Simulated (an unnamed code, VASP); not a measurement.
# Timings for Cs3CuTe2: r²SCAN

The system is a crystal of composition Cs3CuTe2. A relaxation of cell and atoms at the r²SCAN+rVV10 level (6 atoms, 6×6×2 k mesh) finished in 2.3 h in VASP, with 1 MPI rank on an Intel Xeon (Emerald Rapids).

Starting cell: 6 atoms, space group P4/mmm, edges of 3.851, 3.851 and 15.323 Å, angles of 90°, 37.87 Å³ per atom. Relaxation of cell and atoms, run with VASP 6.6.1. Settings: plane waves to 660 eV with PAW (Cs_sv, Cu, Te); a 6×6×2 k mesh; no spin polarisation. r²SCAN+rVV10 took 2.3 h with 1 MPI rank on an Intel Xeon (Emerald Rapids). Result: relaxed volume 40.30 Å³/atom, no gap.

The time of r²SCAN+rVV10 includes a first relaxation with PBE, which took 30 min.

Starting cell: 6 atoms, space group P4/mmm, edges of 4.414, 4.414 and 13.530 Å, angles of 90°, 43.94 Å³ per atom. Relaxation of cell and atoms, run with the unnamed code. Settings: plane waves to 420 eV with PAW; a 6×6×2 k mesh; no spin polarisation; PBEsol. Result: relaxed volume 37.87 Å³/atom, no gap.

Each step of the r²SCAN+rVV10 run was launched with `mpirun -np 1 vasp_std > vasp.out`.

Each time is the wall time of a single run on a host shared with other jobs, which makes it rough. The results hold for the settings shown, and need not be converged.
